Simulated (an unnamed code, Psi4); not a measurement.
# Timings for Sb2H4: CCSD(T) and more

Sb2H4 has 6 atoms, and is taken here as neutral and with spin multiplicity 3, which need not be its ground state. A run at the CCSD(T)/def2-SVP level (72 basis functions) took 77 s in Psi4, on 1 thread of an Intel Xeon Platinum 8488C (Sapphire Rapids).

Neighbour distances: Sb–Sb 2.76 Å, Sb–H 1.70 Å. Single points, run with Psi4 1.11. Settings: def2-SVP (72 functions); unrestricted; core potential.

| Method | Energy (hartree) | Correlation energy (hartree) | Wall time | Hardware | Notes |
| --- | --- | --- | --- | --- | --- |
| CAM-B3LYP | −482.71097 | – | 15 s | 1 thread, Intel Xeon 6975P-C (Granite Rapids) |  |
| ωB97M-V | −482.64355 | – | 74 s | 1 thread, Intel Xeon 6975P-C (Granite Rapids) |  |
| ωB97X | −482.81908 | – | 13 s | 1 thread, Intel Xeon 6975P-C (Granite Rapids) |  |
| B2PLYP | −482.16768 | – | 12 s | 1 thread, Intel Xeon 6975P-C (Granite Rapids) | 8 frozen orbitals; density fitting for correlation |
| MP3 | −480.95801 | −0.26808 | 5.7 s | 1 thread, Intel Xeon 6975P-C (Granite Rapids) | 8 frozen orbitals |
| CCSD(T) | −480.97490 | −0.28497 | 77 s | 1 thread, Intel Xeon Platinum 8488C (Sapphire Rapids) | 8 frozen orbitals |

No ratio to CAM-B3LYP is drawn for B2PLYP, MP3 or CCSD(T), since the runs differ in hardware or settings.

Another geometry was used too. Neighbour distances: Sb–Sb 2.87 Å, Sb–H 1.72 Å. Single points, run with the unnamed code. Settings: def2-TZVP (124 functions); unrestricted; no search from other starts; core potential. Each run used 4 threads of an Arm Neoverse V2.

| Method | Energy (hartree) | Notes |
| --- | --- | --- |
| PBE-D4 | −482.76901 | started from an earlier run |
| r²SCAN-D4 | −482.96778 | started from an earlier run |
| PBE0-D4 | −482.79370 |  |

No ratio to PBE-D4 is drawn for r²SCAN-D4 or PBE0-D4, because of different settings or a start from an earlier run.

The CCSD(T)/def2-SVP run was launched with `python h4sb2.py`.

Times are wall-clock times, each measured once on a host shared with other jobs, which makes it rough. The unnamed code was a development build of December 2026. The results hold for the settings shown, and need not be converged.
